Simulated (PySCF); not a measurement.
# C5H7Cl: results and run times by method

C5H7Cl (SMILES C=CC(=C)CCl) has 13 atoms, and is taken here as neutral and with spin multiplicity 1. An NMR calculation at the B3LYP/pcSseg-1 level (144 basis functions) finished in 14 s in PySCF, on 1 thread of an Arm Neoverse V1. Every run below took under a minute.

Neighbour distances: C–Cl 1.80 Å, C–C 1.34 to 1.50 Å, C–H 1.09 to 1.10 Å. NMR calculations, run with PySCF 2.14.0 (with in-house routines). Settings: pcSseg-1 (144 functions); density fitting. Each one ran with 1 thread of an Arm Neoverse V1.

| Method | Mean C shielding (ppm) | Mean H shielding (ppm) | HOMO–LUMO gap (eV) | Wall time |
| --- | --- | --- | --- | --- |
| KT2 | 71.2 | 26.06 | 3.94 | 22 s |
| KT3 | 72.1 | 26.24 | 3.96 | 21 s |
| B3LYP | 58.9 | 26.21 | 5.45 | 14 s |
| PBE0 | 64.6 | 26.00 | 5.85 | 14 s |
| mPW1PW91 | 63.8 | 26.06 | 5.86 | 14 s |

With matching settings and hardware, PBE0 took about 0.63 times as long as KT2. A ratio under one can come from fewer iterations or a quieter host.

Times are wall-clock times, each measured once on a shared host, where other jobs can slow it. Results belong to these settings; their convergence is not shown here.
